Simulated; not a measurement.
# CH2ClN at 10 levels of theory: results, times and hardware

CH2ClN (SMILES C#N.Cl) has 5 atoms, and is taken here as neutral and with spin multiplicity 1. A run at the CCSD(T)/def2-TZVPPD level (159 basis functions) needed 14 s, on 2 threads of an Intel Xeon Platinum 8259CL (Cascade Lake). Every run below took under a minute.

Neighbour distances: C–N 1.15 Å, Cl–H 1.28 Å, C–H 1.07 Å. No bond of normal length joins HCl and CHN, which come within 2.65 Å. Single points, run with an electronic-structure code. Each one ran with 2 threads of an Intel Xeon Platinum 8259CL (Cascade Lake).

| Method | Basis | Energy (hartree) | Correlation energy (hartree) | HOMO–LUMO gap (eV) | Wall time | Notes |
| --- | --- | --- | --- | --- | --- | --- |
| PBE-D4 | def2-TZVPPD (159 functions) | −553.98078 | – | – | 1.3 s |  |
| revPBE-D4 | def2-TZVPPD (159 functions) | −554.18339 | – | – | 1.2 s |  |
| B97M-V | def2-TZVPPD (159 functions) | −554.15342 | – | – | 4.7 s |  |
| r²SCAN-D4 | def2-TZVPPD (159 functions) | −554.19440 | – | – | 2.1 s |  |
| B3LYP-D4 | def2-TZVPPD (159 functions) | −554.30702 | – | – | 2.2 s |  |
| PBE0-D4 | def2-TZVPPD (159 functions) | −554.01651 | – | 9.51 | 1.8 s |  |
| ωB97M-V | def2-TZVPPD (159 functions) | −554.22745 | – | – | 4.1 s |  |
| B2PLYP | def2-TZVPPD (159 functions) | −554.08516 | – | – | 3.1 s | 7 frozen orbitals |
| MP2 | def2-QZVPPD (271 functions) | −553.62082 | −0.59107 | – | 7.0 s | 7 frozen orbitals |
| CCSD(T) | def2-TZVPPD (159 functions) | −553.61533 | −0.60164 | – | 14 s | 7 frozen orbitals |

At the same numerical settings on the same kind of machine, ωB97M-V/def2-TZVPPD took about 3.1 times as long as PBE-D4/def2-TZVPPD, B2PLYP/def2-TZVPPD about 2.4 times and CCSD(T)/def2-TZVPPD about 10 times. No ratio to PBE-D4/def2-TZVPPD is drawn for MP2/def2-QZVPPD, since the runs differ in settings.

The CCSD(T)/def2-TZVPPD run was launched with `dft run in.yaml --threads 2 --pin off --events-out ev --progress --plain --max-ram 5222MiB`.

Each time is the wall time of a single run on a shared host, where other jobs can slow it. The times of the program are those of a development build of December 2026. Unless noted, its times include a search for a lower state from other starts. The results hold for the settings shown, and need not be converged.
